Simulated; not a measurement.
# Timings for C3H9InO: LDA, CCSD(T) and more

C3H9InO (SMILES CC(C)[O][InH2]) has 14 atoms, and is taken here as neutral and with spin multiplicity 1. A run at the CCSD(T)/def2-TZVPP level (300 basis functions) took 8.5 s, on one NVIDIA H100 GPU and 2 threads of an AMD EPYC 7R13 (Zen 3). Every run below took under ten seconds.

Neighbour distances include: In–O 1.99 Å, C–O 1.41 Å, C–C 1.52 Å, In–H 1.70 to 1.71 Å. Single points, run with an electronic-structure code. Settings: core potential. Hardware for each run: one NVIDIA H100 GPU and 2 threads of an AMD EPYC 7R13 (Zen 3).

| Method | Basis | Energy (hartree) | Correlation energy (hartree) | HOMO–LUMO gap (eV) | Dipole (D) | Wall time | Notes |
| --- | --- | --- | --- | --- | --- | --- | --- |
| LDA | def2-TZVPP (300 functions) | −383.15918 | – | 3.69 | – | 2.4 s |  |
| BLYP-D4 | def2-TZVPP (300 functions) | −385.04980 | – | 3.66 | – | 2.5 s |  |
| B97M-V | def2-TZVPP (300 functions) | −385.14933 | – | 4.08 | – | 4.5 s |  |
| r²SCAN-D4 | def2-TZVPP (300 functions) | −385.12110 | – | 4.24 | 1.40 | 3.1 s | also forces |
| HSE06-D4 | def2-TZVPP (300 functions) | −384.92332 | – | 5.03 | – | 3.0 s |  |
| PBE0-D4 | def2-TZVPP (300 functions) | −384.93665 | – | 5.78 | – | 2.1 s |  |
| r²SCANh-D4 | def2-TZVPP (300 functions) | −385.09800 | – | 5.00 | – | 3.1 s |  |
| PBE-QIDH | def2-TZVPP (300 functions) | −384.69920 | – | – | – | 4.0 s | 8 frozen orbitals |
| MP2 | def2-QZVPP (580 functions) | −384.29532 | −1.30454 | – | – | 6.0 s | 8 frozen orbitals |
| RPA@PBE | def2-TZVPP (300 functions) | −384.61082 | −1.70200 | – | – | 3.7 s | 8 frozen orbitals |
| CCSD(T) | def2-TZVPP (300 functions) | −384.12144 | −1.14177 | – | – | 8.5 s | 8 frozen orbitals |

No ratio to LDA/def2-TZVPP is drawn for the higher levels, because of different settings or a GPU on a shared host.

The CCSD(T)/def2-TZVPP run was launched with `dft run in.yaml --threads 2 --pin off --events-out ev --progress --plain --max-ram 22528MiB --backend cuda --devices 0, --max-vram 18GiB`.

Each time is the wall time of a single run on a host shared with other jobs, which makes it rough. Other jobs may have used the GPU too. The program was a development build of December 2026, and later builds may differ in speed. Unless noted, its times include a search for a lower state from other starts. The results hold for the settings shown, and need not be converged.
